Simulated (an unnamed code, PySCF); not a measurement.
What r²SCAN cost for C3H5AlCl2

C3H5AlCl2 (SMILES [Cl][Al]([Cl])[CH]1CC1) has 11 atoms, and is taken here as neutral and with spin multiplicity 1.

Neighbour distances: Al–Cl 2.03 Å, Al–C 1.98 Å, C–C 1.48 to 1.52 Å, C–H 1.08 to 1.09 Å. Single points, run with the unnamed code. Hardware for each run: 2 threads of an Arm Neoverse V1.

Method     Basis                     Energy (hartree)  HOMO–LUMO gap (eV)  Wall time  Notes
r²SCAN-D4  def2-SVP (121 functions)  −1279.67339       5.93                2.9 s      no search from other starts
HF         STO-3G (47 functions)     −1263.47680       –                   0.24 s

No cost ratio is given, since the runs differ in settings.

Neighbour distances: Al–Cl 2.03 Å, Al–C 1.98 Å, C–C 1.48 to 1.52 Å, C–H 1.08 to 1.09 Å. NMR calculation with field gradients, computed with PySCF 2.14.0 (with in-house routines). Settings: pcSseg-1 (148 functions); density fitting; PBE0. Result: mean C shielding 186.3 ppm, mean H shielding 31.37 ppm, HOMO–LUMO gap 7.27 eV.

The r²SCAN-D4/def2-SVP run was launched with:
    dft run input.yaml --threads 2 --pin off --max-ram 5220MiB --events-out events.jsonl --progress --plain --runs-dir runs

Each time is the wall time of a single run on a host shared with other jobs, which makes it rough. The times of the unnamed code are those of a development build of December 2026. Unless noted, its times include a search for a lower state from other starts. The results hold for the settings shown, and need not be converged.
